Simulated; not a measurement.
# How long does HSE06 take for Ga32Sb11P21?

The system is a periodic cell of composition Ga32Sb11P21. A run at the HSE06 level (64 atoms, 1×1×1 k mesh) finished in 11 min, on 8 threads of an AMD EPYC 7R43 (Zen 3).

Cell: 64 atoms, space group P1, edges of 11.329, 11.316 and 11.323 Å, angles of 90°, 22.68 Å³ per atom. Single points, computed with an electronic-structure code. Settings: no spin polarisation. Hardware for each run: 8 threads of an AMD EPYC 7R43 (Zen 3).

| Method | Basis | k mesh | Gap (eV) | Wall time | Notes |
| --- | --- | --- | --- | --- | --- |
| PBEsol | PAW, 420 eV | 2×2×2 | 0.59 | 92 s | also analysis of states |
| r²SCAN | PAW, 500 eV | 2×2×2 | 0.99 | 2.3 min |  |
| HSE06 | PAW, 420 eV | 1×1×1 | 1.41 | 11 min | also analysis of states |

No ratio to PBEsol is drawn for r²SCAN or HSE06, since the runs differ in settings.

The HSE06 run was launched with `dft run input.yaml --threads 8 --pin off --max-ram 40960MiB --backend cpu --events-out ev --progress --plain --runs-dir out`.

Times are wall-clock times, each measured once on a host shared with other jobs, which makes it rough. The program was a development build of December 2026, and later builds may differ in speed. Gaps are read on the k mesh, which can miss the band edges. The results hold for the settings shown, and need not be converged.
